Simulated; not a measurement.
# What PBE and CCSD(T) cost for C3H6N2O

C3H6N2O (SMILES COCN=C=N) has 12 atoms, and is taken here as neutral and with spin multiplicity 1. A run at the CCSD(T)/def2-TZVPP level (270 basis functions) needed 4.8 min, on 4 threads of an Arm Neoverse V2. Every run below took under ten minutes.

Neighbour distances: C–O 1.39 to 1.41 Å, C–N 1.21 to 1.44 Å, N–H 1.01 Å, C–H 1.09 to 1.10 Å. Single points, computed with an electronic-structure code. Hardware for each run: 4 threads of an Arm Neoverse V2.

| Method | Basis | Energy (hartree) | Correlation energy (hartree) | HOMO–LUMO gap (eV) | Dipole (D) | Wall time | Notes |
| --- | --- | --- | --- | --- | --- | --- | --- |
| PBE-D4 | def2-TZVPP (270 functions) | −302.38606 | – | 5.99 | 2.42 | 2.8 s | also forces |
| r²SCAN-D4 | def2-TZVPP (270 functions) | −302.57027 | – | 6.57 | 2.49 | 4.9 s | also forces |
| B3LYP-D4 | def2-TZVPP (270 functions) | −302.75346 | – | 7.83 | 2.55 | 5.0 s | also forces |
| PBE0-D4 | def2-TZVPP (270 functions) | −302.39188 | – | 8.39 | – | 3.0 s |  |
| ωB97X-V | def2-TZVPP (270 functions) | −302.63577 | – | 12.73 | – | 8.0 s |  |
| B2PLYP | def2-TZVPP (270 functions) | −302.49702 | – | – | – | 6.0 s | 6 frozen orbitals |
| MP2 | def2-QZVPP (522 functions) | −302.14857 | −1.20306 | – | – | 29 s | 6 frozen orbitals |
| CCSD(T) | def2-TZVPP (270 functions) | −302.13360 | −1.20172 | – | – | 4.8 min | 6 frozen orbitals |

With matching settings and hardware, r²SCAN-D4/def2-TZVPP took about 1.8 times as long as PBE-D4/def2-TZVPP, and B3LYP-D4/def2-TZVPP about 1.8 times. No ratio to PBE-D4/def2-TZVPP is drawn for the other higher levels, since the runs differ in settings.

The CCSD(T)/def2-TZVPP run was launched with `dft run in.yaml --threads 4 --pin off --events-out ev --progress --plain --max-ram 10444MiB`.

Each time is the wall time of a single run on a shared host, where other jobs can slow it. The program was a development build of December 2026, and later builds may differ in speed. Unless noted, its times include a search for a lower state from other starts. Results belong to these settings; their convergence is not shown here.
